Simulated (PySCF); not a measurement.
What RPA@PBE and G₀W₀@PBE0 cost for CH4ClFGe

The system is CH4ClFGe in a periodic box. A run at the G₀W₀@PBE0 level (8 atoms, 1×1×1 k mesh) finished in 37 s in PySCF, on 2 threads of an Intel Xeon at 2.7 GHz, building on an earlier run. Every run below took under a minute.

Cell: 8 atoms, edges of 13.000, 13.000 and 12.000 Å, angles of 90°. Single points, computed with PySCF 2.14.0. Settings: Gaussian basis def2-svp (all-electron); a 1×1×1 k mesh; no spin polarisation; integrals read from an earlier run. Hardware for each run: 2 threads of an Intel Xeon at 2.7 GHz.

Method     Gap (eV)  Correlation energy (eV/atom)  Wall time  Notes
RPA@PBE    –         −3.562                        57 s       16 frozen bands; time includes a second solve with a finite-size correction
G₀W₀@PBE0  14.23     –                             37 s       16 frozen bands

No ratio is drawn from the two times, because of a start from an earlier run. The 14.23 eV of G₀W₀@PBE0 is a quasiparticle gap; its starting point has 9.38 eV.

The G₀W₀@PBE0 run was launched with:
    OMP_NUM_THREADS=2 python -u run.py > log

Times are wall-clock times, each measured once on a host shared with other jobs, which makes it rough. Gaps lie between the cell's highest filled and lowest empty level on the k mesh. The results hold for the settings shown, and need not be converged.
